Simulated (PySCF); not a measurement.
# The cost of calculations on C6H13NO

C6H13NO (SMILES COC=C(C)C(C)N) has 21 atoms, and is taken here as neutral and with spin multiplicity 1. An NMR calculation at the PBE0/pcSseg-1 level (201 basis functions) took 61 s in PySCF, on 1 thread of an AMD EPYC. Every run below took under five minutes.

Neighbour distances include: C–O 1.35 to 1.40 Å, C–N 1.45 Å, C–C 1.34 to 1.53 Å, N–H 1.02 Å. TDDFT calculation with polarisability, computed with PySCF 2.14.0 (with in-house routines). Settings: def2-SVPD (267 functions); density fitting; continuum solvent, dimethylsulfoxide. ωB97X-D (6 singlets) took 1.8 min on 1 thread of an AMD EPYC. Result: lowest singlet excitation 6.14 eV, HOMO–LUMO gap 10.22 eV.

The geometry is the same as above. NMR calculation, run with PySCF 2.14.0 (with in-house routines). Settings: pcSseg-1 (201 functions); density fitting; continuum solvent, dimethylsulfoxide. PBE0 took 61 s on 1 thread of an AMD EPYC. Result: mean C shielding 114.6 ppm, mean H shielding 28.88 ppm, HOMO–LUMO gap 6.89 eV.

Each time is the wall time of a single run on a host shared with other jobs, which makes it rough. Results belong to these settings; their convergence is not shown here.
